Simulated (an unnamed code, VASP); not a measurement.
# How long does r²SCAN take for PbGe2P2?

The system is a crystal of composition PbGe2P2. A relaxation of cell and atoms at the r²SCAN+rVV10 level (10 atoms, 12×12×2 k mesh) finished in 2.4 min in the unnamed code, on 4 threads of an Intel Xeon Platinum 8259CL (Cascade Lake).

Starting cell: 10 atoms, space group P6_3/mmc, edges of 3.596, 3.596 and 18.224 Å, angles of 90°, 90° and 120°, 20.40 Å³ per atom. Relaxation of cell and atoms, computed with the unnamed code. Settings: plane waves to 500 eV with PAW; a 12×12×2 k mesh; no spin polarisation. r²SCAN+rVV10 took 2.4 min on 4 threads of an Intel Xeon Platinum 8259CL (Cascade Lake). Result: relaxed volume 21.03 Å³/atom, no gap.

The cell is the same as at the start above. Single point with forces and stress, computed with VASP 6.6.1. Settings: plane waves to 500 eV with PAW (Ge_d, P, Pb_d); a 6×6×2 k mesh; no spin polarisation; PBEsol. Result: no gap, pressure −0.1 GPa, largest force 0.022 eV/Å.

The r²SCAN+rVV10 run was launched with `dft run input.yaml --threads 4 --pin off --max-ram 4608MiB --backend cpu --events-out ev --progress --plain --runs-dir out`.

Each time is the wall time of a single run on a host shared with other jobs, which makes it rough. The unnamed code was a development build of December 2026, and later builds may differ in speed. The results hold for the settings shown, and need not be converged.
